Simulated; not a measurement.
# Si23O47I at 2 levels of theory: results, times and hardware

The system is a supercell of composition Si23O47I with a charge of +1 per cell. A run at the HSE06 level (71 atoms, 1×1×1 shifted k mesh) finished in 22 s, on one NVIDIA GB300 GPU and 8 threads of an Arm Neoverse V2. Every run below took under a minute.

Cell: 71 atoms, edges of 9.902, 9.902 and 10.886 Å, angles of 90°, 90° and 120°, 13.02 Å³ per atom. Single point with forces, populations and analysis of states, computed with an electronic-structure code. Settings: plane waves to 420 eV with PAW; a 1×1×1 shifted k mesh; no spin polarisation; symmetry off. HSE06 took 22 s on one NVIDIA GB300 GPU and 8 threads of an Arm Neoverse V2. Result: gap 3.86 eV, largest force 0.753 eV/Å.

The forces show that the atoms are well away from equilibrium.

Starting cell: 71 atoms, edges of 9.902, 9.902 and 10.886 Å, angles of 90°, 90° and 120°, 13.02 Å³ per atom. Its atoms' positions may differ from those above. Relaxation of the atoms, computed with an electronic-structure code. Further output: populations. Settings: plane waves to 420 eV with PAW; a 1×1×1 shifted k mesh; no spin polarisation; symmetry off. PBEsol took 27 s on one NVIDIA GB300 GPU and 8 threads of an Arm Neoverse V2. Result: gap 2.57 eV.

The HSE06 run was launched with `dft run in.yaml --threads 8 --pin off --max-ram 118750MiB --runs-dir r --events-out ev --progress --plain --backend cuda --devices 0,`.

Times are wall-clock times, each measured once on a shared host, where other jobs can slow it. Other jobs may have used the GPU too. The times of the program are those of a development build of December 2026. Gaps lie between the cell's highest filled and lowest empty level on the k mesh. The 1×1×1 mesh is coarse, and a denser one would cost more. Results belong to these settings; their convergence is not shown here.
